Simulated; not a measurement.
The cost of calculations on CH2OSn2

CH2OSn2 (SMILES [CH]1=[Sn]2[OH+][Sn-]12) has 6 atoms, and is taken here as neutral and with spin multiplicity 1. A run at the CCSD(T)/def2-SVP level (90 basis functions) took 35 s, on 1 thread of an Intel Xeon at 2.5 GHz (Skylake/Cascade Lake). Every run below took under a minute.

Neighbour distances include: Sn–Sn 3.25 Å, Sn–O 2.25 Å, Sn–C 2.09 Å, O–H 0.98 Å. Single points, run with an electronic-structure code. Settings: core potential. Each one ran with 1 thread of an Intel Xeon at 2.5 GHz (Skylake/Cascade Lake).

Method   Basis                       Energy (hartree)  Correlation energy (hartree)  HOMO–LUMO gap (eV)  Dipole (D)  Wall time  Notes
PBE0     def2-TZVPD (207 functions)  −543.07411        –                             3.63                1.29        32 s       also forces
MP2      def2-TZVPP (190 functions)  −541.67269        −1.03502                      –                   –           29 s       10 frozen orbitals
CCSD(T)  def2-SVP (90 functions)     −541.04598        −0.56435                      –                   –           35 s       10 frozen orbitals

No ratio to PBE0/def2-TZVPD is drawn for MP2/def2-TZVPP or CCSD(T)/def2-SVP, since the runs differ in settings.

Another geometry was used too. Neighbour distances include: Sn–Sn 3.29 Å, Sn–O 2.31 Å, Sn–C 2.10 Å, O–H 0.95 Å. Single point, computed with an electronic-structure code. Settings: def2-SVP (90 functions); no search from other starts; core potential. r²SCAN-D4 took 5.7 s on 1 thread of an Intel Xeon at 2.5 GHz (Skylake/Cascade Lake). Result: energy −543.13503 hartree.

The CCSD(T)/def2-SVP run was launched with:
    dft run input.yaml --threads 1 --pin off --max-ram 2610MiB --events-out events.jsonl --progress --plain --runs-dir runs

Times are wall-clock times, each measured once on a shared host, where other jobs can slow it. The program was a development build of December 2026, and later builds may differ in speed. Unless noted, its times include a search for a lower state from other starts. Results belong to these settings; their convergence is not shown here.
